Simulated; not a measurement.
# CH5FN2OSi at 8 levels of theory: results, times and hardware

CH5FN2OSi (SMILES N[SiH](F)N=CO) has 11 atoms, and is taken here as neutral and with spin multiplicity 1. A run at the CCSD(T)/def2-TZVPP level (267 basis functions) finished in 5.4 min, on 4 threads of an Arm Neoverse V1.

Neighbour distances include: Si–F 1.61 Å, Si–N 1.69 to 1.71 Å, C–O 1.33 Å, C–N 1.26 Å. Single points, run with an electronic-structure code. Each run used 4 threads of an Arm Neoverse V1.

| Method | Basis | Energy (hartree) | Correlation energy (hartree) | HOMO–LUMO gap (eV) | Dipole (D) | Wall time | Notes |
| --- | --- | --- | --- | --- | --- | --- | --- |
| PBE-D4 | def2-TZVPP (267 functions) | −614.96506 | – | 4.86 | 1.61 | 2.9 s | also forces |
| r²SCAN-D4 | def2-TZVPP (267 functions) | −615.28012 | – | 5.41 | 1.60 | 5.5 s | also forces |
| B3LYP-D4 | def2-TZVPP (267 functions) | −615.49951 | – | 6.90 | 1.55 | 6.0 s | also forces |
| PBE0-D4 | def2-TZVPP (267 functions) | −614.99762 | – | 7.41 | – | 3.5 s |  |
| ωB97X-V | def2-TZVPP (267 functions) | −615.30972 | – | 12.18 | – | 9.0 s |  |
| B2PLYP | def2-TZVPP (267 functions) | −615.12791 | – | – | – | 7.0 s | 10 frozen orbitals |
| MP2 | def2-QZVPP (505 functions) | −614.49550 | −1.26452 | – | – | 28 s | 10 frozen orbitals |
| CCSD(T) | def2-TZVPP (267 functions) | −614.44645 | −1.24045 | – | – | 5.4 min | 10 frozen orbitals |

With matching settings and hardware, r²SCAN-D4/def2-TZVPP took about 1.9 times as long as PBE-D4/def2-TZVPP, and B3LYP-D4/def2-TZVPP about 2.1 times. No ratio to PBE-D4/def2-TZVPP is drawn for the other higher levels, since the runs differ in settings.

The CCSD(T)/def2-TZVPP run was launched with `dft run in.yaml --threads 4 --pin off --events-out ev --progress --plain --max-ram 10444MiB`.

Times are wall-clock times, each measured once on a shared host, where other jobs can slow it. The times of the program are those of a development build of December 2026. Unless noted, its times include a search for a lower state from other starts. The results hold for the settings shown, and need not be converged.
